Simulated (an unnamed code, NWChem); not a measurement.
# What LDA and CCSD(T) cost for C4H7FSi

C4H7FSi (SMILES C[SiH2]C1=C(F)C1) has 13 atoms, and is taken here as neutral and with spin multiplicity 1. A run at the CCSD(T)/def2-TZVPP level (295 basis functions) finished in 17 min in the unnamed code, on 4 threads of an Arm Neoverse V2.

Neighbour distances include: Si–C 1.84 to 1.87 Å, C–F 1.31 Å, C–C 1.29 to 1.58 Å, Si–H 1.49 Å. Single points, run with the unnamed code. Each one ran with 4 threads of an Arm Neoverse V2.

| Method | Basis | Energy (hartree) | Correlation energy (hartree) | HOMO–LUMO gap (eV) | Dipole (D) | Wall time | Notes |
| --- | --- | --- | --- | --- | --- | --- | --- |
| LDA | def2-TZVPP (295 functions) | −542.73598 | – | 4.84 | – | 1.8 s |  |
| BLYP-D4 | def2-TZVPP (295 functions) | −545.93098 | – | 4.97 | – | 2.8 s |  |
| B97M-V | def2-TZVPP (295 functions) | −545.89624 | – | 5.48 | – | 12 s |  |
| r²SCAN-D4 | def2-TZVPP (295 functions) | −545.83685 | – | 5.37 | 0.66 | 6.5 s | also forces |
| HSE06-D4 | def2-TZVPP (295 functions) | −545.57669 | – | 6.33 | – | 4.2 s |  |
| LC-ωPBE | def2-TZVPP (295 functions) | −545.74677 | – | 12.09 | – | 3.4 s |  |
| PBE0-D4 | def2-TZVPP (295 functions) | −545.59730 | – | 7.11 | – | 4.0 s |  |
| PBE-QIDH | def2-TZVPP (295 functions) | −545.46464 | – | – | – | 8.5 s | 10 frozen orbitals |
| MP2 | def2-QZVPP (565 functions) | −545.05729 | −1.09646 | – | – | 37 s | 10 frozen orbitals |
| RPA@PBE | def2-TZVPP (295 functions) | −545.54391 | −1.67074 | – | – | 8.5 s | 10 frozen orbitals |
| CCSD(T) | def2-TZVPP (295 functions) | −545.05113 | −1.11048 | – | – | 17 min | 10 frozen orbitals |

On like hardware and at like settings, PBE-QIDH/def2-TZVPP took about 4.9 times as long as LDA/def2-TZVPP, RPA@PBE/def2-TZVPP about 4.9 times and CCSD(T)/def2-TZVPP about 570 times. No ratio to LDA/def2-TZVPP is drawn for r²SCAN-D4/def2-TZVPP or MP2/def2-QZVPP, since the runs differ in settings.

Neighbour distances include: Si–C 1.84 to 1.87 Å, C–F 1.31 Å, C–C 1.29 to 1.58 Å, Si–H 1.49 Å. Single points with forces, computed with NWChem 7.3.0. Each run used 1 thread of an AMD EPYC 9R45 (Zen 5).

| Method | Basis | Energy (hartree) | HOMO–LUMO gap (eV) | Dipole (D) |
| --- | --- | --- | --- | --- |
| BP86 | 3-21G (72 functions) | −542.95790 | 5.25 | 0.61 |
| r²SCAN | cc-pVDZ (123 functions) | −545.72427 | 5.45 | 0.67 |
| HF | def2-SVP (123 functions) | −543.53991 | 13.80 | 0.80 |
| PBE0 | def2-SVP (123 functions) | −545.19601 | – | – |

No ratio to BP86/3-21G is drawn for r²SCAN/cc-pVDZ or PBE0/def2-SVP, since the runs differ in settings.

The CCSD(T)/def2-TZVPP run was launched with `dft run in.yaml --threads 4 --pin off --events-out ev --progress --plain --max-ram 10444MiB`.

Times are wall-clock times, each measured once on a shared host, where other jobs can slow it. The times of the unnamed code are those of a development build of December 2026. Unless noted, its times include a search for a lower state from other starts. Results belong to these settings; their convergence is not shown here.
